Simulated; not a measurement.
The cost of calculations on NaAsH2

NaAsH2 has 4 atoms, and is taken here with a charge of +1 and with spin multiplicity 2. A run at the CCSD(T)/def2-QZVPP level (207 basis functions) took 8.4 min, on 1 thread of an Arm Neoverse V2.

Neighbour distances: Na–As 2.72 Å, As–H 1.53 Å. Single points, run with an electronic-structure code.

Method   Basis                       Energy (hartree)  Correlation energy (hartree)  Wall time  Hardware                                            Notes
BLYP     def2-QZVPP (207 functions)  −2399.23193       –                             7.0 s      1 thread, Arm Neoverse V2                           unrestricted
PBE      def2-QZVPP (207 functions)  −2398.72604       –                             7.0 s      1 thread, Arm Neoverse V2                           unrestricted
B97M-V   def2-QZVPP (207 functions)  −2398.72804       –                             24 s       1 thread, Arm Neoverse V2                           unrestricted
r²SCAN   def2-QZVPP (207 functions)  −2399.14454       –                             12 s       1 thread, Arm Neoverse V2                           unrestricted
HF       def2-QZVPP (207 functions)  −2397.06749       –                             5.5 s      1 thread, Arm Neoverse V2                           unrestricted
B3LYP    def2-QZVPP (207 functions)  −2399.24123       –                             10 s       1 thread, Arm Neoverse V2                           unrestricted
PBE0     def2-QZVPP (207 functions)  −2398.80682       –                             8.5 s      1 thread, Arm Neoverse V2                           unrestricted
ωB97M-V  def2-QZVPP (207 functions)  −2399.03145       –                             29 s       1 thread, Arm Neoverse V2                           unrestricted
B2PLYP   def2-QZVPP (207 functions)  −2398.64986       –                             15 s       1 thread, Arm Neoverse V2                           19 frozen orbitals; unrestricted
CCSD(T)  def2-TZVPP (108 functions)  −2397.17065       −0.16076                      11 s       1 × NVIDIA H100 + 2 threads, AMD EPYC 7R13 (Zen 3)  19 frozen orbitals; restricted open-shell
CCSD(T)  def2-QZVPP (207 functions)  −2397.23164       −0.16915                      8.4 min    1 thread, Arm Neoverse V2                           19 frozen orbitals; restricted open-shell

No ratio to PBE/def2-QZVPP is drawn for the higher levels, because of different hardware or settings or searches for a lower state.

The CCSD(T)/def2-QZVPP run was launched with:
    dft run in.yaml --threads 1 --pin off --events-out ev --progress --plain --max-ram 2393MiB

Times are wall-clock times, each measured once on a shared host, where other jobs can slow it. Other jobs may have used the GPU too. The program was a development build of December 2026, and later builds may differ in speed. Unless noted, its times include a search for a lower state from other starts. The results hold for the settings shown, and need not be converged.
